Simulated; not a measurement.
What PBE and CCSD(T) cost for Al2S3

Al2S3 has 5 atoms, and is taken here as neutral and with spin multiplicity 1. A run at the CCSD(T)/def2-TZVPP level (210 basis functions) finished in 34 s, on 4 threads of an Arm Neoverse V1, building on an earlier run.

Neighbour distances: Al–S 2.02 to 2.19 Å. Single points, run with an electronic-structure code. Settings: no search from other starts. Hardware for each run: 4 threads of an Arm Neoverse V1.

Method     Basis                       Energy (hartree)  Correlation energy (hartree)  HOMO–LUMO gap (eV)  Dipole (D)  Wall time  Notes
PBE-D4     def2-TZVP (185 functions)   −1678.85917       –                             2.41                4.23        1.7 s      started from an earlier run; also forces
r²SCAN-D4  def2-TZVP (185 functions)   −1679.49772       –                             2.84                –           3.8 s      started from an earlier run
HF         def2-TZVP (185 functions)   −1676.61585       –                             9.41                –           1.6 s      started from an earlier run
B3LYP-D4   6-31G (65 functions)        −1679.48409       –                             3.69                –           0.70 s
LC-ωPBE    def2-TZVP (185 functions)   −1679.07813       –                             8.73                –           2.2 s      started from an earlier run
PBE0-D4    def2-TZVP (185 functions)   −1678.98794       –                             4.17                –           2.9 s      started from an earlier run
MP2        def2-TZVP (185 functions)   −1677.23955       −0.62369                      –                   –           1.7 s      25 frozen orbitals; started from an earlier run
RPA@PBE    def2-TZVP (185 functions)   −1677.60021       −1.05265                      –                   –           2.8 s      25 frozen orbitals; started from an earlier run
CCSD(T)    def2-TZVPP (210 functions)  −1677.33273       −0.71637                      –                   –           34 s       25 frozen orbitals; started from an earlier run

No ratio to PBE-D4/def2-TZVP is drawn for the higher levels, since the runs differ in settings.

The CCSD(T)/def2-TZVPP run was launched with:
    dft run in.yaml --threads 4 --pin off --events-out ev --progress --plain --max-ram 4787MiB

Each time is the wall time of a single run on a shared host, where other jobs can slow it. The times of the program are those of a development build of December 2026. The results hold for the settings shown, and need not be converged.
